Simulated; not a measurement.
# CH4BS at 7 levels of theory: results, times and hardware

CH4BS (SMILES B[CH-]S) has 7 atoms, and is taken here with a charge of −1 and with spin multiplicity 1. A run at the CCSD(T)/def2-TZVPPD level (193 basis functions) took 34 s, on 2 threads of an Arm Neoverse V2.

Neighbour distances include: C–S 1.77 Å, B–C 1.45 Å, S–H 1.36 Å, C–H 1.09 Å. Single points, computed with an electronic-structure code. Settings: def2-TZVPPD (193 functions). Each run used 2 threads of an Arm Neoverse V2.

| Method | Energy (hartree) | Correlation energy (hartree) | HOMO–LUMO gap (eV) | Wall time | Notes |
| --- | --- | --- | --- | --- | --- |
| PBE-D4 | −463.32778 | – | – | 1.7 s |  |
| r²SCAN-D4 | −463.52284 | – | – | 3.6 s |  |
| B3LYP-D4 | −463.63332 | – | – | 2.7 s |  |
| PBE0-D4 | −463.37019 | – | 4.05 | 2.2 s |  |
| ωB97M-V | −463.53081 | – | – | 8.0 s |  |
| CCSD(T) | −462.96148 | −0.53987 | – | 34 s | 7 frozen orbitals |

On like hardware and at like settings, r²SCAN-D4 took about 2.1 times as long as PBE-D4, ωB97M-V about 4.7 times and CCSD(T) about 20 times.

Neighbour distances at the start include: C–S 1.79 Å, B–C 1.44 Å, S–H 1.36 Å, C–H 1.09 Å. Geometry optimisations, run with an electronic-structure code.

| Method | Basis | Energy (hartree) | Wall time | Hardware | Notes |
| --- | --- | --- | --- | --- | --- |
| r²SCAN | def2-SVP (66 functions) | −463.29772 | 13 s | 1 thread, AMD EPYC 7R43 (Zen 3) | no search from other starts |
| PBE0-D4 | def2-TZVPD (156 functions) | −463.36903 | 21 s | 2 threads, Arm Neoverse V2 |  |

No cost ratio is given, since the runs differ in hardware and settings.

The CCSD(T)/def2-TZVPPD run was launched with `dft run in.yaml --threads 2 --pin off --events-out ev --progress --plain --max-ram 4352MiB`.

Times are wall-clock times, each measured once on a host shared with other jobs, which makes it rough. The times of the program are those of a development build of December 2026. Unless noted, its times include a search for a lower state from other starts. The results hold for the settings shown, and need not be converged.
